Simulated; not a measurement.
# How long does r²SCAN take for C4H6FNSi?

C4H6FNSi (SMILES NC1=C(F)[SiH2]C=C1) has 13 atoms, and is taken here as neutral and with spin multiplicity 1. A run at the r²SCAN-D4/def2-SVP level (132 basis functions) finished in 3.3 s, on 2 threads of an Intel Xeon Platinum 8375C (Ice Lake).

Neighbour distances include: Si–C 1.88 to 1.89 Å, C–F 1.37 Å, C–N 1.37 Å, C–C 1.34 to 1.46 Å. Single points, run with an electronic-structure code. Each one ran with 2 threads of an Intel Xeon Platinum 8375C (Ice Lake).

| Method | Basis | Energy (hartree) | HOMO–LUMO gap (eV) | Wall time | Notes |
| --- | --- | --- | --- | --- | --- |
| r²SCAN-D4 | def2-SVP (132 functions) | −599.56222 | 2.79 | 3.3 s | no search from other starts |
| HF | STO-3G (45 functions) | −590.43364 | – | 0.40 s |  |

No cost ratio is given, since the runs differ in settings.

The r²SCAN-D4/def2-SVP run was launched with `dft run input.yaml --threads 2 --pin off --max-ram 5220MiB --events-out events.jsonl --progress --plain --runs-dir runs`.

Times are wall-clock times, each measured once on a host shared with other jobs, which makes it rough. The times of the program are those of a development build of December 2026. Unless noted, its times include a search for a lower state from other starts. The results hold for the settings shown, and need not be converged.
